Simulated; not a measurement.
# How long does CCSD(T) take for C5H6N2S2?

C5H6N2S2 (SMILES C=Cc1nsc(CS)n1) has 15 atoms, and is taken here as neutral and with spin multiplicity 1. A run at the CCSD(T)/def2-SVP level (164 basis functions) took 17 s, on 4 threads of an AMD EPYC 9R45 (Zen 5). Every run below took under a minute.

Neighbour distances include: N–S 1.67 Å, C–S 1.75 to 1.84 Å, C–N 1.30 to 1.38 Å, C–C 1.34 to 1.50 Å. Single points, run with an electronic-structure code. Hardware for each run: 4 threads of an AMD EPYC 9R45 (Zen 5).
- MP2 (def2-TZVPP, 385 functions; 17 frozen orbitals): 5.4 s; energy −1098.43996 hartree, correlation energy −1.54329 hartree
- CCSD(T) (def2-SVP, 164 functions; 17 frozen orbitals): 17 s; energy −1097.63096 hartree, correlation energy −1.35982 hartree

No cost ratio is given, since the runs differ in settings.

Another geometry was used too. Neighbour distances include: N–S 1.62 Å, C–S 1.76 to 1.84 Å, C–N 1.29 to 1.36 Å, C–C 1.33 to 1.47 Å. Single point, run with an electronic-structure code. Settings: def2-SVP (164 functions); no search from other starts. r²SCAN-D4 took 0.84 s on 4 threads of an AMD EPYC 9R45 (Zen 5). Result: energy −1099.30628 hartree.

The CCSD(T)/def2-SVP run was launched with `dft run input.yaml --threads 4 --pin off --max-ram 7830MiB --events-out events.jsonl --progress --plain --runs-dir runs`.

Times are wall-clock times, each measured once on a host shared with other jobs, which makes it rough. The times of the program are those of a development build of December 2026. Unless noted, its times include a search for a lower state from other starts. Results belong to these settings; their convergence is not shown here.
